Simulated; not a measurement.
How long does CCSDT(Q) take for GaBNH?

GaBNH has 4 atoms, and is taken here with a charge of +1 and with spin multiplicity 4, which need not be its ground state. A run at the CCSDT(Q)/cc-pVDZ level (60 basis functions) needed 1.9 min, on 1 thread of an Arm Neoverse V1. Every run below took under five minutes.

Neighbour distances: Ga–N 1.79 Å, Ga–B 1.95 Å, B–H 1.18 Å. Single points, run with an electronic-structure code. Settings: cc-pVDZ (60 functions); unrestricted. Each run used 1 thread of an Arm Neoverse V1.

Method    Energy (hartree)  Correlation energy (hartree)  Wall time  Notes
BLYP      −2004.55014       –                             6.0 s
PBE       −2004.09730       –                             6.0 s
r²SCAN    −2004.44169       –                             16 s       also forces
HF        −2002.51279       –                             4.5 s
B3LYP     −2004.55211       –                             4.0 s
HSE06     −2004.14438       –                             6.0 s
PBE0      −2004.14912       –                             5.5 s      also forces
B2PLYP    −2004.00406       –                             6.0 s      16 frozen orbitals
MP2       −2002.69347       −0.18078                      2.9 s      16 frozen orbitals; density fitting; also forces
RPA@PBE   −2002.85537       −0.38141                      8.5 s      16 frozen orbitals
CCSD      −2002.73357       −0.22078                      13 s       16 frozen orbitals
CCSD(T)   −2002.73920       −0.22641                      19 s       16 frozen orbitals; also forces
CCSDT(Q)  −2002.74114       −0.22834                      1.9 min    16 frozen orbitals

No ratio to PBE is drawn for the higher levels, because of different settings or searches for a lower state. CCSDT(Q) lies 1.94 millihartree below CCSD(T).

The CCSDT(Q) run was launched with:
    dft run in.yaml --threads 1 --pin off --events-out ev --progress --plain --max-ram 2393MiB

Each time is the wall time of a single run on a shared host, where other jobs can slow it. The program was a development build of December 2026, and later builds may differ in speed. Unless noted, its times include a search for a lower state from other starts. The results hold for the settings shown, and need not be converged.
